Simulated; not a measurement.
# K2I: results and run times by method

K2I has 3 atoms, and is taken here as neutral and with spin multiplicity 2. A run at the CCSD(T)/def2-TZVPP level (116 basis functions) finished in 14 s, on 4 threads of an Arm Neoverse V1, building on an earlier run. Every run below took under a minute.

Neighbour distances: K–I 3.29 Å, K–K 4.08 Å. Single points, computed with an electronic-structure code. Settings: unrestricted; no search from other starts. Hardware for each run: 4 threads of an Arm Neoverse V1.

| Method | Basis | Energy (hartree) | Correlation energy (hartree) | Dipole (D) | Wall time | Notes |
| --- | --- | --- | --- | --- | --- | --- |
| BLYP-D4 | def2-TZVP (116 functions) | −1497.58922 | – | – | 2.8 s | core potential; started from an earlier run |
| PBE-D4 | def2-TZVP (116 functions) | −1497.20157 | – | 4.10 | 2.2 s | core potential; started from an earlier run; also forces |
| B97M-V | def2-TZVP (116 functions) | −1497.32891 | – | – | 11 s | core potential; started from an earlier run |
| r²SCAN-D4 | def2-TZVP (116 functions) | −1497.69432 | – | – | 5.5 s | core potential; started from an earlier run |
| HF | STO-3G (53 functions) | −8036.95819 | – | – | 0.45 s |  |
| r²SCAN0-D4 | def2-TZVP (116 functions) | −1497.67452 | – | – | 7.5 s | core potential; started from an earlier run |
| r²SCANh-D4 | def2-TZVP (116 functions) | −1497.68630 | – | – | 6.5 s | core potential; started from an earlier run |
| ωB97X-V | def2-TZVP (116 functions) | −1497.47012 | – | – | 11 s | core potential; started from an earlier run |
| MP2 | def2-TZVP (116 functions) | −1495.90419 | −0.82114 | – | 1.5 s | 14 frozen orbitals; core potential; started from an earlier run |
| RPA@PBE | def2-TZVP (116 functions) | −1496.18465 | −1.12177 | – | 3.4 s | 14 frozen orbitals; core potential; started from an earlier run |
| CCSD(T) | def2-TZVPP (116 functions) | −1495.91238 | −0.82932 | – | 14 s | 14 frozen orbitals; core potential; started from an earlier run |

No ratio to PBE-D4/def2-TZVP is drawn for the higher levels, since the runs differ in settings.

The CCSD(T)/def2-TZVPP run was launched with `dft run in.yaml --threads 4 --pin off --events-out ev --progress --plain --max-ram 3916MiB`.

Each time is the wall time of a single run on a shared host, where other jobs can slow it. The times of the program are those of a development build of December 2026. Results belong to these settings; their convergence is not shown here.
